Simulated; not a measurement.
# Ca2TiO4 at 2 levels of theory: results, times and hardware

The system is a crystal of composition Ca2TiO4. A run at the r²SCAN level (7 atoms, 4×4×8 k mesh) needed 9.2 s, on 1 thread of an Intel Xeon 6975P-C (Granite Rapids). Every run below took under five minutes.

Starting cell: 7 atoms, space group Cmmm, edges of 3.676, 3.676 and 8.418 Å, angles of 90°, 90° and 93.6°, 16.22 Å³ per atom. Relaxation of cell and atoms, computed with an electronic-structure code. Further output: populations. Settings: plane waves to 420 eV with PAW; a 3×3×2 k mesh; spin-polarised. PBE took 71 s on 1 thread of an Intel Xeon 6975P-C (Granite Rapids). Result: relaxed volume 18.76 Å³/atom, no gap, net moment 3.49 μB.

Another cell: 7 atoms, space group Cmmm, edges of 5.746, 5.746 and 3.160 Å, angles of 90°, 90° and 106.3°, 14.31 Å³ per atom. Single point with forces and stress, run with an electronic-structure code. Settings: plane waves to 500 eV with PAW; a 4×4×8 k mesh; no spin polarisation. r²SCAN took 9.2 s on 1 thread of an Intel Xeon 6975P-C (Granite Rapids). Result: gap 3.25 eV, pressure −2.8 GPa, largest force 0.238 eV/Å.

The r²SCAN run was launched with `dft run input.yaml --threads 1 --pin off --max-ram 2560MiB --backend cpu --events-out ev --progress --plain --runs-dir out`.

Each time is the wall time of a single run on a host shared with other jobs, which makes it rough. The program was a development build of December 2026, and later builds may differ in speed. Gaps are read on the k mesh, which can miss the band edges. The 3×3×2 mesh is coarse, and a denser one would cost more. Results belong to these settings; their convergence is not shown here.
